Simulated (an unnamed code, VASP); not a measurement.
# CsBBr4: PBEsol and r²SCAN

The system is a crystal of composition CsBBr4. A relaxation of cell and atoms at the r²SCAN+rVV10 level (6 atoms, 4×4×6 k mesh) needed 2.1 min in the unnamed code, on 2 threads of an AMD EPYC 7R13 (Zen 3).

Starting cell: 6 atoms, space group Cmmm, edges of 7.107, 7.107 and 4.082 Å, angles of 90°, 90° and 92.9°, 34.32 Å³ per atom. Relaxation of cell and atoms, computed with the unnamed code. Further output: fields on a grid. Settings: plane waves to 500 eV with PAW; a 4×4×6 k mesh; no spin polarisation. r²SCAN+rVV10 took 2.1 min on 2 threads of an AMD EPYC 7R13 (Zen 3). Result: relaxed volume 36.13 Å³/atom, gap 2.50 eV.

The cell is the same as at the start above. Single point with forces, stress and fields on a grid, run with VASP 6.6.1. Settings: plane waves to 500 eV with PAW (B, Br, Cs_sv); a 4×4×6 k mesh; no spin polarisation. PBEsol result: gap 1.89 eV, pressure 0.1 GPa, largest force 0.019 eV/Å.

The r²SCAN+rVV10 run was launched with `dft run input.yaml --threads 2 --pin off --max-ram 29491MiB --backend cpu --events-out ev --progress --plain --runs-dir out`.

Each time is the wall time of a single run on a shared host, where other jobs can slow it. The times of the unnamed code are those of a development build of December 2026. Gaps are read on the k mesh, which can miss the band edges. The results hold for the settings shown, and need not be converged.
